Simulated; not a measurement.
# What wPBEh and MP2 cost for CH3AlFNO

CH3AlFNO has 8 atoms, and is taken here as neutral and with spin multiplicity 3, which need not be its ground state. A run at the MP2/aug-cc-pVTZ level (303 basis functions) took 31 s, on 2 threads of an Arm Neoverse V2.

Neighbour distances include: Al–F 1.68 Å, Al–O 2.17 Å, C–O 1.23 Å, C–N 1.33 Å. Single points with forces, run with an electronic-structure code. Settings: unrestricted. Each one ran with 2 threads of an Arm Neoverse V2.

| Method | Basis | Energy (hartree) | Dipole (D) | Wall time |
| --- | --- | --- | --- | --- |
| wPBEh | def2-TZVP (179 functions) | −511.91494 | 8.35 | 8.5 s |
| HF | aug-pcseg-2 (303 functions) | −510.41822 | 8.74 | 2.7 min |

No cost ratio is given, since the runs differ in settings.

Another geometry was used too. Neighbour distances include: Al–F 1.71 Å, Al–O 2.14 Å, C–O 1.20 Å, C–N 1.32 Å. The geometry need not be a minimum. Single point, computed with an electronic-structure code. Settings: aug-cc-pVTZ (303 functions); unrestricted; density fitting. MP2 (no frozen orbitals) took 31 s on 2 threads of an Arm Neoverse V2. Result: energy −511.46608 hartree, correlation energy −1.04268 hartree.

The MP2/aug-cc-pVTZ run was launched with `dft run in.yaml --threads 2 --pin off --events-out ev --progress --plain --max-ram 4352MiB`.

Times are wall-clock times, each measured once on a shared host, where other jobs can slow it. The times of the program are those of a development build of December 2026. Unless noted, its times include a search for a lower state from other starts. Results belong to these settings; their convergence is not shown here.
